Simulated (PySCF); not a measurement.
# C4H9AsBN: results and run times by method

C4H9AsBN (SMILES C#CCN(C)B[AsH2]) has 16 atoms, and is taken here as neutral and with spin multiplicity 1. An NMR calculation at the PBE0/pcSseg-1 level (188 basis functions) finished in 28 s in PySCF, on 1 thread of an Arm Neoverse V1. Every run below took under a minute.

Neighbour distances include: B–As 2.03 Å, C–N 1.45 to 1.46 Å, C–C 1.20 to 1.45 Å, B–N 1.38 Å. NMR calculations with field gradients, run with PySCF 2.14.0 (with in-house routines). Settings: pcSseg-1 (188 functions); density fitting. Each run used 1 thread of an Arm Neoverse V1.

| Method | Mean C shielding (ppm) | Mean H shielding (ppm) | HOMO–LUMO gap (eV) | Wall time | Notes |
| --- | --- | --- | --- | --- | --- |
| BP86 | 117.6 | 28.18 | 4.86 | 26 s | continuum solvent, dimethylsulfoxide; also a triplet excitation |
| PBE0 | 122.3 | 28.36 | 6.75 | 28 s |  |
| ωB97X | 125.0 | 28.56 | 11.13 | 38 s |  |

No ratio to BP86 is drawn for PBE0 or ωB97X, since the runs differ in settings.

Times are wall-clock times, each measured once on a shared host, where other jobs can slow it. Results belong to these settings; their convergence is not shown here.
